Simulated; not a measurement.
# Timings for C2H10Al2Si: PBE, CCSD(T) and more

C2H10Al2Si (SMILES C[CH2][AlH][AlH][SiH3]) has 15 atoms, and is taken here as neutral and with spin multiplicity 1. A run at the CCSD(T)/def2-TZVPP level (328 basis functions) took 3.5 min, on 4 threads of an Intel Xeon 6975P-C (Granite Rapids). Every run below took under five minutes.

Neighbour distances include: Al–Si 2.47 Å, Al–Al 2.59 Å, Al–C 1.97 Å, C–C 1.53 Å. Single points, run with an electronic-structure code. Hardware for each run: 4 threads of an Intel Xeon 6975P-C (Granite Rapids).

| Method | Basis | Energy (hartree) | Correlation energy (hartree) | HOMO–LUMO gap (eV) | Dipole (D) | Wall time | Notes |
| --- | --- | --- | --- | --- | --- | --- | --- |
| PBE-D4 | def2-TZVPP (328 functions) | −856.05666 | – | 2.53 | 1.29 | 2.1 s | also forces |
| r²SCAN-D4 | def2-TZVPP (328 functions) | −856.46205 | – | 2.90 | 1.26 | 3.4 s | also forces |
| B3LYP-D4 | def2-TZVPP (328 functions) | −856.69536 | – | 3.90 | 1.28 | 4.5 s | also forces |
| PBE0-D4 | def2-TZVPP (328 functions) | −856.15226 | – | 4.22 | – | 2.8 s |  |
| ωB97X-V | def2-TZVPP (328 functions) | −856.45070 | – | 8.25 | – | 6.5 s |  |
| B2PLYP | def2-TZVPP (328 functions) | −856.15457 | – | – | – | 4.9 s | 17 frozen orbitals |
| MP2 | def2-QZVPP (624 functions) | −855.05606 | −0.67912 | – | – | 23 s | 17 frozen orbitals |
| CCSD(T) | def2-TZVPP (328 functions) | −855.09289 | −0.74244 | – | – | 3.5 min | 17 frozen orbitals |

On like hardware and at like settings, r²SCAN-D4/def2-TZVPP took about 1.6 times as long as PBE-D4/def2-TZVPP, and B3LYP-D4/def2-TZVPP about 2.1 times. No ratio to PBE-D4/def2-TZVPP is drawn for the other higher levels, since the runs differ in settings.

The CCSD(T)/def2-TZVPP run was launched with `dft run in.yaml --threads 4 --pin off --events-out ev --progress --plain --max-ram 10444MiB`.

Times are wall-clock times, each measured once on a shared host, where other jobs can slow it. The times of the program are those of a development build of December 2026. Unless noted, its times include a search for a lower state from other starts. Results belong to these settings; their convergence is not shown here.
